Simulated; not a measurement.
# What MP2 and CCSD(T) cost for C4H5ClO3

C4H5ClO3 (SMILES O=C1OCC(Cl)CO1) has 13 atoms, and is taken here as neutral and with spin multiplicity 3, which need not be its ground state. A run at the CCSD(T)/def2-SVP level (141 basis functions) finished in 2.4 min, on 4 threads of an Arm Neoverse V2. Every run below took under five minutes.

Neighbour distances: C–Cl 1.79 Å, C–O 1.34 to 1.41 Å, C–C 1.52 Å, C–H 1.10 to 1.11 Å. Single points, run with an electronic-structure code. Settings: unrestricted. Each one ran with 4 threads of an Arm Neoverse V2.
- MP2 (def2-TZVPP, 329 functions; 12 frozen orbitals): 35 s; energy −839.98925 hartree, correlation energy −1.46052 hartree
- CCSD(T) (def2-SVP, 141 functions; 12 frozen orbitals): 2.4 min; energy −839.16685 hartree, correlation energy −1.24456 hartree

No ratio is drawn from the two times, since the runs differ in settings.

The CCSD(T)/def2-SVP run was launched with `dft run input.yaml --threads 4 --pin off --max-ram 7830MiB --events-out events.jsonl --progress --plain --runs-dir runs`.

Each time is the wall time of a single run on a shared host, where other jobs can slow it. The program was a development build of December 2026, and later builds may differ in speed. Unless noted, its times include a search for a lower state from other starts. Results belong to these settings; their convergence is not shown here.
